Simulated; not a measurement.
# The cost of calculations on GeSi3H2

GeSi3H2 (SMILES [SiH2]1[Si]2=[Ge]=[Si]12) has 6 atoms, and is taken here as neutral and with spin multiplicity 1. A run at the CCSD(T)/def2-SVP level (96 basis functions) took 5.4 s, on 1 thread of an Intel Xeon 6975P-C (Granite Rapids). Every run below took under ten seconds.

Neighbour distances: Ge–Si 2.35 Å, Si–Si 2.33 to 2.52 Å, Si–H 1.49 Å. Single points, computed with an electronic-structure code. Each run used 1 thread of an Intel Xeon 6975P-C (Granite Rapids).
- PBE0 (def2-TZVPD, 201 functions; also forces): 8.4 s; energy −2946.05565 hartree, HOMO–LUMO gap 4.20 eV, dipole 0.94 D
- MP2 (def2-TZVPP, 202 functions; 24 frozen orbitals): 6.9 s; energy −2943.87608 hartree, correlation energy −0.59079 hartree
- CCSD(T) (def2-SVP, 96 functions; 24 frozen orbitals): 5.4 s; energy −2943.27361 hartree, correlation energy −0.55550 hartree

No ratio to PBE0/def2-TZVPD is drawn for MP2/def2-TZVPP or CCSD(T)/def2-SVP, since the runs differ in settings.

Another geometry was used too. Neighbour distances: Ge–Si 2.34 Å, Si–Si 2.31 to 2.61 Å, Si–H 1.48 Å. Single point, run with an electronic-structure code. Settings: def2-SVP (96 functions); no search from other starts. r²SCAN-D4 took 1.7 s on 1 thread of an Intel Xeon 6975P-C (Granite Rapids). Result: energy −2946.03653 hartree, HOMO–LUMO gap 2.81 eV.

The CCSD(T)/def2-SVP run was launched with `dft run input.yaml --threads 1 --pin off --max-ram 2610MiB --events-out events.jsonl --progress --plain --runs-dir runs`.

Each time is the wall time of a single run on a host shared with other jobs, which makes it rough. The program was a development build of December 2026, and later builds may differ in speed. Unless noted, its times include a search for a lower state from other starts. Results belong to these settings; their convergence is not shown here.
